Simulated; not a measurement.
# Timings for C7H6I: PBE, B2PLYP and more

C7H6I (SMILES [CH2]c1ccccc1I) has 14 atoms, and is taken here as neutral and with spin multiplicity 2. A run at the B2PLYP/def2-TZVPP level took 19 s, on 8 threads of an Arm Neoverse V1.

Neighbour distances: C–I 2.09 Å, C–C 1.37 to 1.42 Å, C–H 1.08 Å. Single points, computed with an electronic-structure code. Settings: def2-TZVPP; unrestricted; core potential. Hardware for each run: 8 threads of an Arm Neoverse V1.

| Method | Energy (hartree) | Wall time | Notes |
| --- | --- | --- | --- |
| LDA | −565.20431 | 3.6 s |  |
| PBE-D4 | −567.76658 | 5.9 s |  |
| r²SCAN-D4 | −568.08207 | 14 s |  |
| B3LYP-D4 | −568.24362 | 11 s |  |
| PBE0-D4 | −567.81684 | 11 s |  |
| ωB97M-V | −567.98416 | 28 s |  |
| B2PLYP | −567.70374 | 19 s | 11 frozen orbitals |

No ratio to PBE-D4 is drawn for the higher levels, because of searches for a lower state.

The B2PLYP run was launched with `dft run input.yaml --threads 8 --pin off --max-ram 22528MiB --backend cpu --events-out ev --progress --plain --runs-dir out`.

Each time is the wall time of a single run on a host shared with other jobs, which makes it rough. The program was a development build of December 2026, and later builds may differ in speed. Unless noted, its times include a search for a lower state from other starts. The results hold for the settings shown, and need not be converged.
